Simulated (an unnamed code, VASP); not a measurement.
What PBE and HSE06 cost for ZrTiS4

The system is a crystal of composition ZrTiS4. A run at the HSE06 level (6 atoms, 6×6×2 k mesh) finished in 1.7 min in the unnamed code, on 4 threads of an Arm Neoverse V1.

Cell: 6 atoms, space group P-3m1, edges of 3.553, 3.553 and 11.574 Å, angles of 90°, 90° and 120°, 21.09 Å³ per atom. Single points with forces and stress, run with the unnamed code. Settings: no spin polarisation.

Method  Basis        k mesh   Gap (eV)  Pressure (GPa)  Largest force (eV/Å)  Wall time  Hardware                                                 Notes
PBE     PAW, 420 eV  6×6×2    0.32      1.6             0.053                 3.5 s      4 threads, Intel Xeon at 2.5 GHz (Skylake/Cascade Lake)
r²SCAN  PAW, 500 eV  12×12×2  0.55      0.9             0.041                 9.3 s      4 threads, Arm Neoverse V1                               also bands on a path and fields on a grid
HF      PAW, 420 eV  6×6×2    7.19      7.5             0.185                 1.9 min    4 threads, Arm Neoverse V1                               also bands on a path and fields on a grid
HSE06   PAW, 420 eV  6×6×2    1.11      0.0             0.217                 1.7 min    4 threads, Arm Neoverse V1                               also bands on a path and fields on a grid
PBE0    PAW, 420 eV  6×6×2    1.78      −0.1            0.223                 96 s       4 threads, Arm Neoverse V1                               also bands on a path

At the same numerical settings on the same kind of machine, HSE06 took about 0.87 times as long as HF. A ratio under one can come from fewer iterations or a quieter host. No ratio to HF is drawn for PBE0, since the runs differ in settings. From PBE to HSE06 the gap goes from 0.32 to 1.11 eV.

Starting cell: 6 atoms, space group P-3m1, edges of 3.571, 3.571 and 12.296 Å, angles of 90°, 90° and 120°, 22.63 Å³ per atom. Relaxations of cell and atoms, computed with VASP 6.6.1. Settings: no spin polarisation. Each run used 1 MPI rank on an Intel Xeon.

Method  Basis                          k mesh  Relaxed volume (Å³/atom)  Gap (eV)
PBEsol  PAW (S, Ti_sv, Zr_sv), 500 eV  9×9×2   20.40                     0.23
r²SCAN  PAW (S, Ti_sv, Zr_sv), 550 eV  6×6×2   22.14                     0.75

The HSE06 run was launched with:
    dft run input.yaml --threads 4 --pin off --max-ram 5529MiB --backend cpu --events-out ev --progress --plain --runs-dir out

Each time is the wall time of a single run on a shared host, where other jobs can slow it. The times of the unnamed code are those of a development build of December 2026. Gaps are read on the k mesh, which can miss the band edges. Results belong to these settings; their convergence is not shown here.
